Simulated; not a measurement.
# How long does CCSD(T) take for Cd3?

Cd3 has 3 atoms, and is taken here with a charge of −1 and with spin multiplicity 4, which need not be its ground state. A run at the CCSD(T)/def2-TZVPD level (120 basis functions) took 1.7 min, on 4 threads of an Arm Neoverse V1, building on an earlier run. Every run below took under five minutes.

Neighbour distances: Cd–Cd 2.66 Å. Single points, run with an electronic-structure code. Settings: def2-TZVPD (120 functions); unrestricted; core potential; started from an earlier run. Each one ran with 4 threads of an Arm Neoverse V1.

| Method | Energy (hartree) | Correlation energy (hartree) | Wall time | Notes |
| --- | --- | --- | --- | --- |
| BLYP | −503.18651 | – | 1.9 s | no search from other starts |
| PBE | −503.31824 | – | 2.2 s | no search from other starts |
| r²SCAN | −503.47490 | – | 6.0 s | no search from other starts |
| HF | −500.58166 | – | 6.0 s | no search from other starts |
| LC-ωPBE | −503.32104 | – | 15 s | no search from other starts |
| PBE0 | −503.27751 | – | 26 s |  |
| r²SCAN0 | −503.35868 | – | 11 s | no search from other starts |
| RPA@PBE | −502.47760 | −1.96573 | 4.5 s | no frozen orbitals; no search from other starts |
| CCSD(T) | −502.03282 | −1.45116 | 1.7 min | no frozen orbitals; no search from other starts |

No ratio to PBE is drawn for the higher levels, because of different settings or a start from an earlier run. The highest filled level lies above zero in at least one run, where the extra charge is then held only by the finite basis.

The CCSD(T) run was launched with `dft run in.yaml --threads 4 --pin off --events-out ev --progress --plain --max-ram 3916MiB`.

Each time is the wall time of a single run on a shared host, where other jobs can slow it. The times of the program are those of a development build of December 2026. Unless noted, its times include a search for a lower state from other starts. The results hold for the settings shown, and need not be converged.
